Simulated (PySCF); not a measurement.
# What BP86 and B3LYP cost for NdCl4

NdCl4 has 5 atoms, and is taken here with a charge of −1 and with spin multiplicity 1. A run at the B3LYP level (105 basis functions) took 6.9 s in PySCF, on 2 threads of an Arm Neoverse V1, building on an earlier run. Every run below took under a minute.

Neighbour distances: Nd–Cl 2.61 Å. Single points with forces, run with PySCF 2.14.0. Settings: Nd lcecp-1-SVP with ECP49, Cl def2-SVP (105 functions); density fitting; 3 f electrons in the core, outside the multiplicity; started from an earlier run. Each run used 2 threads of an Arm Neoverse V1.
- BP86: 7.5 s; energy −1874.84325 hartree, HOMO–LUMO gap 5.75 eV
- M06-L: 9.9 s; energy −1874.63362 hartree, HOMO–LUMO gap 6.32 eV
- TPSS: 9.2 s; energy −1874.70081 hartree, HOMO–LUMO gap 6.03 eV
- B3LYP: 6.9 s; energy −1874.67842 hartree, HOMO–LUMO gap 7.12 eV

No ratio to BP86 is drawn for M06-L, TPSS or B3LYP, because of a start from an earlier run.

The B3LYP run was launched with `OMP_NUM_THREADS=2 python run.py`.

Each time is the wall time of a single run on a host shared with other jobs, which makes it rough. Results belong to these settings; their convergence is not shown here.
